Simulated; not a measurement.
The cost of calculations on Si10NO24

The system is a supercell of composition Si10NO24 with a charge of −2 per cell. A run at the HSE06 level (35 atoms, 1×1×1 shifted k mesh) needed 64 s, on 8 threads of an Intel Xeon 6975P-C (Granite Rapids), building on an earlier run. Every run below took under five minutes.

Cell: 35 atoms, edges of 7.454, 7.454 and 10.042 Å, angles of 70.3°, 70.3° and 71.4°, 13.75 Å³ per atom. Single points with forces, computed with an electronic-structure code. Settings: a 1×1×1 shifted k mesh; spin-polarised; total moment held. Each run used 8 threads of an Intel Xeon 6975P-C (Granite Rapids).

Method  Basis                         Gap (eV)  Largest force (eV/Å)  Net moment (μB)  Wall time  Notes
PBE     PAW (an earlier set), 550 eV  0.33      0.030                 1.00             5.9 s
r²SCAN  PAW (an earlier set), 500 eV  0.49      0.924                 1.00             8.1 s
HSE06   PAW (an earlier set), 420 eV  1.17      2.103                 1.00             64 s       started from an earlier run; also populations, field gradients and analysis of states

No ratio to PBE is drawn for r²SCAN or HSE06, since the runs differ in settings. At one k point in this cell, the results of HSE06 may be off.

The HSE06 run was launched with:
    dft run input.yaml --threads 8 --pin off --max-ram 19783MiB --backend cpu --events-out ev --progress --plain --runs-dir out

Each time is the wall time of a single run on a host shared with other jobs, which makes it rough. The times of the program are those of a development build of December 2026. With spin, its times can include a search for a lower state. Gaps lie between the cell's highest filled and lowest empty level on the k mesh. The 1×1×1 mesh is coarse, and a denser one would cost more. The results hold for the settings shown, and need not be converged.
